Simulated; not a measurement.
Mg3CdTe4 at 2 levels of theory: results, times and hardware

The system is a crystal of composition Mg3CdTe4. A run at the r²SCAN level (8 atoms, 4×4×4 k mesh) needed 17 s, on 2 threads of an Arm Neoverse V2.

Cell: 8 atoms, space group P-43m, edges of 6.489 Å, angles of 90°, 34.15 Å³ per atom. Single points with forces, stress and bands on a path, run with an electronic-structure code. Settings: a 4×4×4 k mesh; no spin polarisation. Each run used 2 threads of an Arm Neoverse V2.

Method  Basis        Gap (eV)  Pressure (GPa)  Largest force (eV/Å)  Wall time
PBE     PAW, 420 eV  1.85      0.8             0.020                 9.7 s
r²SCAN  PAW, 500 eV  2.40      0.0             0.007                 17 s

No ratio is drawn from the two times, since the runs differ in settings.

The r²SCAN run was launched with:
    dft run input.yaml --threads 2 --pin off --max-ram 3686MiB --backend cpu --events-out ev --progress --plain --runs-dir out

Each time is the wall time of a single run on a shared host, where other jobs can slow it. The times of the program are those of a development build of December 2026. Gaps are read on the k mesh, which can miss the band edges. Results belong to these settings; their convergence is not shown here.
